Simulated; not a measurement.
# SnHOClF: results and run times by method

SnHOClF (SMILES [OH][Sn]([F])[Cl]) has 5 atoms, and is taken here as neutral and with spin multiplicity 4, which need not be its ground state. A run at the PBE0-D3(BJ)-ATM/STO-3G level (47 basis functions) needed 1.1 s, on 4 threads of an Intel Xeon Platinum 8488C (Sapphire Rapids). Every run below took under ten seconds.

Neighbour distances: Sn–Cl 2.33 Å, Sn–F 1.93 Å, Sn–O 1.96 Å, O–H 0.96 Å. Single point, computed with an electronic-structure code. Settings: STO-3G (47 functions); unrestricted. PBE0-D3(BJ)-ATM took 1.1 s on 4 threads of an Intel Xeon Platinum 8488C (Sapphire Rapids). Result: energy −6592.90300 hartree.

Another geometry was used too. Neighbour distances: Sn–Cl 2.44 Å, Sn–F 1.70 Å, Sn–O 1.91 Å, O–H 1.06 Å. The geometry need not be a minimum. Single point with forces, computed with an electronic-structure code. Settings: def2-SVP (77 functions); unrestricted; density fitting; core potential. B97M-V took 4.8 s on 4 threads of an Intel Xeon Platinum 8488C (Sapphire Rapids). Result: energy −849.45748 hartree, dipole 2.00 D.

The PBE0-D3(BJ)-ATM/STO-3G run was launched with `dft run in.yaml --threads 4 --pin off --events-out ev --progress --plain --max-ram 10444MiB`.

Each time is the wall time of a single run on a host shared with other jobs, which makes it rough. The program was a development build of December 2026, and later builds may differ in speed. Unless noted, its times include a search for a lower state from other starts. Results belong to these settings; their convergence is not shown here.
